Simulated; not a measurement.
# The cost of calculations on GaAlH

GaAlH has 3 atoms, and is taken here as neutral and with spin multiplicity 4, which need not be its ground state. A run at the full CI/6-31G level (44 basis functions) finished in 5.1 min, on 1 thread of an Intel Xeon at 2.5 GHz. Every run below took under ten minutes.

Neighbour distances: Ga–Al 2.34 Å, Al–H 1.58 Å. The geometry need not be a minimum. Single points, run with an electronic-structure code.

| Method | Basis | Energy (hartree) | Correlation energy (hartree) | Wall time | Hardware | Notes |
| --- | --- | --- | --- | --- | --- | --- |
| PBE | cc-pVDZ (50 functions) | −2167.33246 | – | 1.5 s | 1 thread, AMD EPYC 7R13 (Zen 3) | unrestricted |
| r²SCAN | cc-pVDZ (50 functions) | −2167.72277 | – | 3.6 s | 1 thread, AMD EPYC 7R13 (Zen 3) | unrestricted |
| HF | cc-pVDZ (50 functions) | −2165.65190 | – | 1.8 s | 1 thread, AMD EPYC 7R13 (Zen 3) | unrestricted |
| B3LYP | cc-pVDZ (50 functions) | −2167.82760 | – | 2.5 s | 1 thread, AMD EPYC 7R13 (Zen 3) | unrestricted |
| PBE0 | cc-pVDZ (50 functions) | −2167.39394 | – | 2.5 s | 1 thread, AMD EPYC 7R13 (Zen 3) | unrestricted |
| ωB97M-V | cc-pVDZ (50 functions) | −2167.62575 | – | 9.0 s | 1 thread, AMD EPYC 7R13 (Zen 3) | unrestricted |
| B2PLYP | cc-pVDZ (50 functions) | −2167.21642 | – | 3.1 s | 1 thread, AMD EPYC 7R13 (Zen 3) | 19 frozen orbitals; unrestricted |
| MP2 | 6-31G (44 functions) | −2165.37245 | −0.04872 | 2.3 s | 1 thread, Intel Xeon at 2.5 GHz | 19 frozen orbitals; unrestricted; no search from other starts |
| RPA@PBE | cc-pVDZ (50 functions) | −2165.82421 | −0.20153 | 2.2 s | 1 thread, AMD EPYC 7R13 (Zen 3) | 19 frozen orbitals; unrestricted |
| FIC-NEVPT4(SD)(7,7) | 6-31G (44 functions) | −2165.39258 | – | 46 s | 1 thread, Intel Xeon at 2.5 GHz | frozen core; restricted open-shell |
| CCSD(T) | cc-pVDZ (50 functions) | −2165.76517 | −0.11327 | 4.2 s | 1 thread, AMD EPYC 7R13 (Zen 3) | 19 frozen orbitals; unrestricted |
| CCSD(T) | cc-pVTZ (91 functions) | −2165.86107 | −0.13041 | 18 s | 1 thread, Arm Neoverse V1 | 19 frozen orbitals; unrestricted; also forces |
| CCSDT(Q) | cc-pVDZ (50 functions) | −2165.76681 | −0.11491 | 11 s | 1 thread, AMD EPYC 7R13 (Zen 3) | 19 frozen orbitals; unrestricted |
| CCSDTQ | cc-pVDZ (50 functions) | −2165.76687 | −0.11497 | 12 s | 1 × NVIDIA H100 + 2 threads, AMD EPYC 7R13 (Zen 3) | 19 frozen orbitals; unrestricted |
| full CI | 6-31G (44 functions) | −2165.39582 | – | 5.1 min | 1 thread, Intel Xeon at 2.5 GHz | 19 frozen orbitals; restricted open-shell |

No ratio to PBE/cc-pVDZ is drawn for the higher levels, because of different hardware or settings or searches for a lower state. CCSDTQ/cc-pVDZ lies 1.70 millihartree below CCSD(T)/cc-pVDZ. A busy host probably lengthened several of these runs.

The full CI/6-31G run was launched with `dft run in.yaml --threads 1 --pin off --events-out ev --progress --plain --max-ram 2393MiB`.

Each time is the wall time of a single run on a host shared with other jobs, which makes it rough. Other jobs may have used the GPU too. The times of the program are those of a development build of December 2026. Unless noted, its times include a search for a lower state from other starts. The results hold for the settings shown, and need not be converged.
